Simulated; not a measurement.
# CH4F2Si at 6 levels of theory: results, times and hardware

CH4F2Si has 8 atoms, and is taken here as neutral and with spin multiplicity 1. A run at the CCSD(T)/def2-TZVPP level (191 basis functions) finished in 65 s, on 2 threads of an Arm Neoverse V2.

Neighbour distances include: Si–C 1.72 Å, C–F 1.36 Å, Si–H 1.47 Å, F–H 0.93 Å. No bond of normal length joins CH3FSi and HF, which come within 1.80 Å. Single points, run with an electronic-structure code. Settings: def2-TZVPP (191 functions). Each run used 2 threads of an Arm Neoverse V2.
- PBE-D4: 1.6 s; energy −529.34027 hartree
- r²SCAN-D4: 3.4 s; energy −529.59284 hartree
- B3LYP-D4: 2.4 s; energy −529.76335 hartree
- PBE0-D4: 2.4 s; energy −529.36617 hartree, HOMO–LUMO gap 5.19 eV
- ωB97M-V: 7.5 s; energy −529.62953 hartree
- CCSD(T) (8 frozen orbitals): 65 s; energy −528.89776 hartree, correlation energy −0.86464 hartree

On like hardware and at like settings, r²SCAN-D4 took about 2.0 times as long as PBE-D4, ωB97M-V about 4.6 times and CCSD(T) about 39 times.

The CCSD(T) run was launched with `dft run in.yaml --threads 2 --pin off --events-out ev --progress --plain --max-ram 4352MiB`.

Times are wall-clock times, each measured once on a host shared with other jobs, which makes it rough. The program was a development build of December 2026, and later builds may differ in speed. Unless noted, its times include a search for a lower state from other starts. The results hold for the settings shown, and need not be converged.
